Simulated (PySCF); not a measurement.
# B2BiH8: results and run times by method

B2BiH8 has 11 atoms, and is taken here with a charge of +1 and with spin multiplicity 1. A run at the TPSSh level (94 basis functions) needed 7.5 s in PySCF, on 2 threads of an Arm Neoverse V1, building on an earlier run.

Neighbour distances: B–Bi 2.41 Å, Bi–H 2.05 to 2.09 Å, B–H 1.21 to 1.32 Å. Single points with forces, run with PySCF 2.14.0. Settings: Bi def2-SVP with ECP60, B def2-SVP, H def2-SVP (94 functions); density fitting; started from an earlier run. Hardware for each run: 2 threads of an Arm Neoverse V1.

| Method | Energy (hartree) | HOMO–LUMO gap (eV) | Wall time |
| --- | --- | --- | --- |
| BP86 | −268.88717 | 3.45 | 4.9 s |
| TPSSh | −268.70518 | 4.45 | 7.5 s |

No ratio is drawn from the two times, because of a start from an earlier run.

The TPSSh run was launched with `OMP_NUM_THREADS=2 python run.py`.

Each time is the wall time of a single run on a shared host, where other jobs can slow it. The results hold for the settings shown, and need not be converged.
